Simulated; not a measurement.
# How long does r²SCAN take for C2H8BMgS?

C2H8BMgS has 13 atoms, and is taken here with a charge of +1 and with spin multiplicity 1. A run at the r²SCAN-D4/def2-SVP level (118 basis functions) took 2.3 s, on 2 threads of an Arm Neoverse V2. Every run below took under ten seconds.

Neighbour distances include: Mg–S 2.59 Å, C–S 1.82 Å, B–S 2.08 Å, Mg–B 2.30 Å. Single points, computed with an electronic-structure code. Each run used 2 threads of an Arm Neoverse V2.
- r²SCAN-D4 (def2-SVP, 118 functions; no search from other starts): 2.3 s; energy −703.48688 hartree
- HF (STO-3G, 41 functions): 0.16 s; energy −694.01021 hartree

No ratio is drawn from the two times, since the runs differ in settings.

The r²SCAN-D4/def2-SVP run was launched with `dft run input.yaml --threads 2 --pin off --max-ram 4350MiB --events-out events.jsonl --progress --plain --runs-dir runs`.

Each time is the wall time of a single run on a host shared with other jobs, which makes it rough. The times of the program are those of a development build of December 2026. Unless noted, its times include a search for a lower state from other starts. The results hold for the settings shown, and need not be converged.
